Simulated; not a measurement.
# Timings for LaC3H3O6: PBE, HSE06 and more

The system is a crystal of composition LaC3H3O6. A run at the HSE06 level (13 atoms, 4×4×4 k mesh) needed 48 s, on one NVIDIA H100 GPU and 2 threads of an AMD EPYC 7R13 (Zen 3). Every run below took under five minutes.

Cell: 13 atoms, space group R3m, edges of 6.348 Å, angles of 115.3°, 10.66 Å³ per atom. Single points with forces, stress and bands on a path, computed with an electronic-structure code. Settings: no spin polarisation. Each one ran with one NVIDIA H100 GPU and 2 threads of an AMD EPYC 7R13 (Zen 3).

| Method | Basis | k mesh | Gap (eV) | Pressure (GPa) | Largest force (eV/Å) | Wall time | Notes |
| --- | --- | --- | --- | --- | --- | --- | --- |
| PBE | PAW, 420 eV | 6×6×6 | 4.21 | 3.6 | 0.529 | 4.0 s |  |
| r²SCAN | PAW, 500 eV | 6×6×6 | 4.75 | 0.0 | 0.001 | 3.9 s | also fields on a grid |
| HSE06 | PAW, 420 eV | 4×4×4 | 6.12 | −0.9 | 0.456 | 48 s |  |
| PBE0 | PAW, 420 eV | 4×4×4 | 6.90 | −0.9 | 0.459 | 41 s |  |

No ratio to PBE is drawn for r²SCAN, HSE06 or PBE0, since the runs differ in settings.

Starting cell: 13 atoms, space group R3m, edges of 6.417 Å, angles of 115.4°, 10.98 Å³ per atom. Relaxations of cell and atoms, run with an electronic-structure code. Settings: a 6×6×6 k mesh; no spin polarisation.

| Method | Basis | Relaxed volume (Å³/atom) | Gap (eV) | Wall time | Hardware | Notes |
| --- | --- | --- | --- | --- | --- | --- |
| PBE | PAW, 420 eV | 10.98 | 4.13 | 62 s | 4 threads, Arm Neoverse V1 | also fields on a grid |
| r²SCAN | PAW, 500 eV | 10.66 | 4.75 | 15 s | 1 × NVIDIA H100 + 2 threads, AMD EPYC 7R13 (Zen 3) |  |

No ratio is drawn from the two times, since the runs differ in hardware and settings.

Times are wall-clock times, each measured once on a host shared with other jobs, which makes it rough. Other jobs may have used the GPU too. The times of the program are those of a development build of December 2026. Gaps are read on the k mesh, which can miss the band edges. The results hold for the settings shown, and need not be converged.
